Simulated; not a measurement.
# How long does CCSD(T) take for Si2H5O?

Si2H5O has 8 atoms, and is taken here with a charge of +1 and with spin multiplicity 1. A run at the CCSD(T)/def2-TZVPP level (185 basis functions) took 30 s, on 2 threads of an Arm Neoverse V1. Every run below took under a minute.

Neighbour distances: Si–O 1.55 to 1.76 Å, Si–H 1.47 to 1.52 Å. No bond of normal length joins Si2H3O, H and H, which come within 0.78 Å. Single points, run with an electronic-structure code. Settings: def2-TZVPP (185 functions). Hardware for each run: 2 threads of an Arm Neoverse V1.
- PBE-D4: 2.0 s; energy −656.57154 hartree
- r²SCAN-D4: 4.0 s; energy −656.85645 hartree
- B3LYP-D4: 2.8 s; energy −657.01245 hartree
- PBE0-D4: 2.7 s; energy −656.62272 hartree, HOMO–LUMO gap 3.49 eV
- ωB97M-V: 9.0 s; energy −656.88051 hartree
- CCSD(T) (11 frozen orbitals): 30 s; energy −655.92816 hartree, correlation energy −0.52300 hartree

At the same numerical settings on the same kind of machine, r²SCAN-D4 took about 2.0 times as long as PBE-D4, ωB97M-V about 4.5 times and CCSD(T) about 15 times.

The CCSD(T) run was launched with `dft run in.yaml --threads 2 --pin off --events-out ev --progress --plain --max-ram 4352MiB`.

Each time is the wall time of a single run on a host shared with other jobs, which makes it rough. The times of the program are those of a development build of December 2026. Unless noted, its times include a search for a lower state from other starts. The results hold for the settings shown, and need not be converged.
